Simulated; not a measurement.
# C2H5BS at 6 levels of theory: results, times and hardware

C2H5BS has 9 atoms, and is taken here as neutral and with spin multiplicity 1. A run at the CCSD(T)/def2-TZVPP level (205 basis functions) took 64 s, on 2 threads of an Arm Neoverse V1. Every run below took under five minutes.

Neighbour distances include: C–S 1.61 Å, C–C 1.48 Å, B–C 1.56 Å, C–H 1.09 to 1.11 Å. Single points, computed with an electronic-structure code. Settings: def2-TZVPP (205 functions). Hardware for each run: 2 threads of an Arm Neoverse V1.

| Method | Energy (hartree) | Correlation energy (hartree) | HOMO–LUMO gap (eV) | Wall time | Notes |
| --- | --- | --- | --- | --- | --- |
| PBE-D4 | −501.94058 | – | – | 2.3 s |  |
| r²SCAN-D4 | −502.16576 | – | – | 4.6 s |  |
| B3LYP-D4 | −502.30063 | – | – | 3.1 s |  |
| PBE0-D4 | −501.98961 | – | 4.42 | 3.1 s |  |
| ωB97M-V | −502.18129 | – | – | 9.5 s |  |
| CCSD(T) | −501.54212 | −0.67536 | – | 64 s | 8 frozen orbitals |

At the same numerical settings on the same kind of machine, r²SCAN-D4 took about 2.0 times as long as PBE-D4, ωB97M-V about 4.2 times and CCSD(T) about 28 times.

The CCSD(T) run was launched with `dft run in.yaml --threads 2 --pin off --events-out ev --progress --plain --max-ram 4352MiB`.

Each time is the wall time of a single run on a host shared with other jobs, which makes it rough. The program was a development build of December 2026, and later builds may differ in speed. Unless noted, its times include a search for a lower state from other starts. The results hold for the settings shown, and need not be converged.
